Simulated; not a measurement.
# LiAlOCl at 3 levels of theory: results, times and hardware

LiAlOCl (SMILES [O][Al]1[Li][Cl]->1) has 4 atoms, and is taken here as neutral and with spin multiplicity 2. A run at the PBE0/def2-TZVPD level (146 basis functions) needed 23 s, on 1 thread of an Intel Xeon at 2.5 GHz (Skylake/Cascade Lake).

Neighbour distances: Al–Cl 2.16 Å, Al–O 1.58 Å, Li–Cl 2.24 Å, Li–Al 2.55 Å. Single points, run with an electronic-structure code. Settings: unrestricted. Each run used 1 thread of an Intel Xeon at 2.5 GHz (Skylake/Cascade Lake).

| Method | Basis | Energy (hartree) | Wall time | Notes |
| --- | --- | --- | --- | --- |
| r²SCAN-D4 | def2-SVP (59 functions) | −785.04799 | 4.8 s | no search from other starts |
| HF | STO-3G (28 functions) | −774.85851 | 3.3 s |  |

No cost ratio is given, since the runs differ in settings. ⟨S²⟩ of the unrestricted determinant reaches 0.93, against 0.75 for a pure spin state.

Another geometry was used too. Neighbour distances: Al–Cl 2.39 Å, Al–O 1.65 Å, Li–Cl 2.18 Å, Li–Al 2.69 Å. Single point with forces, computed with an electronic-structure code. Settings: def2-TZVPD (146 functions); unrestricted. PBE0 took 23 s on 1 thread of an Intel Xeon at 2.5 GHz (Skylake/Cascade Lake). Result: energy −785.12615 hartree, dipole 10.39 D.

The PBE0/def2-TZVPD run was launched with `dft run input.yaml --threads 1 --pin off --max-ram 2610MiB --events-out events.jsonl --progress --plain --runs-dir runs`.

Times are wall-clock times, each measured once on a shared host, where other jobs can slow it. The program was a development build of December 2026, and later builds may differ in speed. Unless noted, its times include a search for a lower state from other starts. The results hold for the settings shown, and need not be converged.
